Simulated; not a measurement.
# How long does r²SCAN take for NaB2GeH3?

NaB2GeH3 has 7 atoms, and is taken here as neutral and with spin multiplicity 1. A run at the r²SCAN-D4/def2-SVP level (90 basis functions) finished in 2.0 s, on 2 threads of an Arm Neoverse V1. Every run below took under ten seconds.

Neighbour distances include: Na–Ge 2.76 Å, B–Ge 1.89 to 2.49 Å, Na–B 2.53 to 2.59 Å, B–B 1.63 Å. Single points, run with an electronic-structure code. Hardware for each run: 2 threads of an Arm Neoverse V1.
- r²SCAN-D4 (def2-SVP, 90 functions; no search from other starts): 2.0 s; energy −2290.32264 hartree
- HF (STO-3G, 40 functions): 0.18 s; energy −2262.00603 hartree

No ratio is drawn from the two times, since the runs differ in settings.

The r²SCAN-D4/def2-SVP run was launched with `dft run input.yaml --threads 2 --pin off --max-ram 4350MiB --events-out events.jsonl --progress --plain --runs-dir runs`.

Each time is the wall time of a single run on a shared host, where other jobs can slow it. The times of the program are those of a development build of December 2026. Unless noted, its times include a search for a lower state from other starts. Results belong to these settings; their convergence is not shown here.
